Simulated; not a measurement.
# How long does HSE06 take for CaAl15N16?

The system is a supercell of composition CaAl15N16 with a charge of +1 per cell. A run at the HSE06 level (32 atoms, 1×1×1 shifted k mesh) needed 65 s, on one NVIDIA H100 GPU and 2 threads of an AMD EPYC 7R13 (Zen 3), building on an earlier run.

Cell: 32 atoms, edges of 6.260, 6.260 and 10.036 Å, angles of 90°, 90° and 120°, 10.65 Å³ per atom. Single points with forces, computed with an electronic-structure code. Settings: a 1×1×1 shifted k mesh; spin-polarised; total moment held. Each run used one NVIDIA H100 GPU and 2 threads of an AMD EPYC 7R13 (Zen 3).

| Method | Basis | Gap (eV) | Largest force (eV/Å) | Net moment (μB) | Wall time | Notes |
| --- | --- | --- | --- | --- | --- | --- |
| PBE | PAW, 550 eV | 0.34 | 0.008 | 2.00 | 36 s |  |
| r²SCAN | PAW, 500 eV | 0.57 | 0.228 | 2.00 | 35 s |  |
| HSE06 | PAW, 420 eV | 1.49 | 0.353 | 2.00 | 65 s | started from an earlier run; also populations, field gradients and analysis of states |

No ratio to PBE is drawn for r²SCAN or HSE06, since the runs differ in settings. At one k point in this cell, the results of HSE06 may be off.

Each time is the wall time of a single run on a host shared with other jobs, which makes it rough. Other jobs may have used the GPU too. The program was a development build of December 2026, and later builds may differ in speed. With spin, its times can include a search for a lower state. Gaps lie between the cell's highest filled and lowest empty level on the k mesh. The 1×1×1 mesh is coarse, and a denser one would cost more. Results belong to these settings; their convergence is not shown here.
